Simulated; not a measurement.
EuAuAs at 2 levels of theory: results, times and hardware

The system is a crystal of composition EuAuAs. A relaxation of cell and atoms at the r²SCAN level (6 atoms, 12×12×6 k mesh) needed 19 min, on 1 thread of an Arm Neoverse V1.

Starting cell: 6 atoms, space group P6_3/mmc, edges of 4.462, 4.462 and 8.273 Å, angles of 90°, 90° and 120°, 23.77 Å³ per atom. Relaxations of cell and atoms, computed with an electronic-structure code. Further output: populations. Settings: a 12×12×6 k mesh; spin-polarised.

Method  Basis        Relaxed volume (Å³/atom)  Gap (eV)  Net moment (μB)  Wall time  Hardware
PBE     PAW, 420 eV  24.01                     none      13.99            7.7 min    1 thread, Arm Neoverse V2
r²SCAN  PAW, 500 eV  23.66                     none      13.98            19 min     1 thread, Arm Neoverse V1

No cost ratio is given, since the runs differ in hardware and settings.

The r²SCAN run was launched with:
    dft run input.yaml --threads 1 --pin off --max-ram 2560MiB --backend cpu --events-out ev --progress --plain --runs-dir out

Times are wall-clock times, each measured once on a host shared with other jobs, which makes it rough. The program was a development build of December 2026, and later builds may differ in speed. With spin, its times can include a search for a lower state. Some runs may not have reached the lowest state. Results belong to these settings; their convergence is not shown here.
